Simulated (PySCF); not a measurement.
# Timings for CH3B: HF, CCSD(T) and more

CH3B has 5 atoms, and is taken here with a charge of −1 and with spin multiplicity 4, which need not be its ground state. A run at the CCSD(T)/jun-cc-pV(T+d)Z level (120 basis functions) needed 2.1 min in PySCF, on 1 thread of an Intel Xeon 6975P-C (Granite Rapids). Every run below took under five minutes.

Neighbour distances: B–C 1.51 Å, C–H 1.09 Å, B–H 1.21 Å. Single points, run with PySCF 2.14.0 (with in-house routines). Settings: unrestricted. Each run used 1 thread of an Intel Xeon 6975P-C (Granite Rapids).
- HF (jun-cc-pV(T+d)Z, 120 functions; density fitting): 0.52 s; energy −64.17564 hartree
- PBE0-D3(BJ) (ma-def2-TZVP, 88 functions; density fitting): 1.4 s; energy −64.52415 hartree
- MP2 (jun-cc-pV(T+d)Z, 120 functions; 2 frozen orbitals): 3.0 s; energy −64.39047 hartree, correlation energy −0.21484 hartree
- CCSD(T) (jun-cc-pV(T+d)Z, 120 functions; 2 frozen orbitals): 2.1 min; energy −64.43237 hartree, correlation energy −0.25674 hartree

At the same numerical settings on the same kind of machine, CCSD(T)/jun-cc-pV(T+d)Z took about 43 times as long as MP2/jun-cc-pV(T+d)Z. The highest filled level lies above zero in at least one run, where the extra charge is then held only by the finite basis. MP2/jun-cc-pV(T+d)Z gives 84 % of the correlation energy of CCSD(T)/jun-cc-pV(T+d)Z.

Times are wall-clock times, each measured once on a shared host, where other jobs can slow it. Results belong to these settings; their convergence is not shown here.
